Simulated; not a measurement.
# Timings for C4H5BF2O: HF and r²SCAN

C4H5BF2O (SMILES CC1=C(B(F)F)CO1) has 13 atoms, and is taken here as neutral and with spin multiplicity 1. A run at the r²SCAN-D4/def2-SVP level (137 basis functions) needed 1.8 s, on 4 threads of an Arm Neoverse V1. Every run below took under ten seconds.

Neighbour distances include: C–O 1.36 to 1.45 Å, B–F 1.33 Å, C–C 1.36 to 1.52 Å, B–C 1.51 Å. Single points, run with an electronic-structure code. Each run used 4 threads of an Arm Neoverse V1.
- r²SCAN-D4 (def2-SVP, 137 functions; no search from other starts): 1.8 s; energy −454.70611 hartree
- HF (STO-3G, 45 functions): 0.16 s; energy −446.90686 hartree

No ratio is drawn from the two times, since the runs differ in settings.

The r²SCAN-D4/def2-SVP run was launched with `dft run input.yaml --threads 4 --pin off --max-ram 7830MiB --events-out events.jsonl --progress --plain --runs-dir runs`.

Each time is the wall time of a single run on a host shared with other jobs, which makes it rough. The times of the program are those of a development build of December 2026. Unless noted, its times include a search for a lower state from other starts. The results hold for the settings shown, and need not be converged.
